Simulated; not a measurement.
The cost of calculations on C2H3Al

C2H3Al has 6 atoms, and is taken here as neutral and with spin multiplicity 1. A run at the CCSD(T)/def2-TZVPP level (146 basis functions) took 8.0 s, on 2 threads of an Arm Neoverse V2.

Neighbour distances: Al–C 1.88 to 1.89 Å, C–C 1.27 Å, Al–H 1.56 Å, H–H 0.75 Å. No bond of normal length joins C2HAl and H2, which come within 2.57 Å. Single points, run with an electronic-structure code. Settings: def2-TZVPP (146 functions). Each run used 2 threads of an Arm Neoverse V2.

Method     Energy (hartree)  Correlation energy (hartree)  HOMO–LUMO gap (eV)  Wall time  Notes
PBE-D4     −320.06246        –                             –                   1.1 s
r²SCAN-D4  −320.22728        –                             –                   2.1 s
B3LYP-D4   −320.33845        –                             –                   1.4 s
PBE0-D4    −320.08687        –                             5.41                1.3 s
ωB97M-V    −320.25770        –                             –                   4.4 s
CCSD(T)    −319.69737        −0.43507                      –                   8.0 s      7 frozen orbitals

At the same numerical settings on the same kind of machine, r²SCAN-D4 took about 2.0 times as long as PBE-D4, ωB97M-V about 4.2 times and CCSD(T) about 7.6 times.

The CCSD(T) run was launched with:
    dft run in.yaml --threads 2 --pin off --events-out ev --progress --plain --max-ram 4352MiB

Each time is the wall time of a single run on a host shared with other jobs, which makes it rough. The times of the program are those of a development build of December 2026. Unless noted, its times include a search for a lower state from other starts. The results hold for the settings shown, and need not be converged.
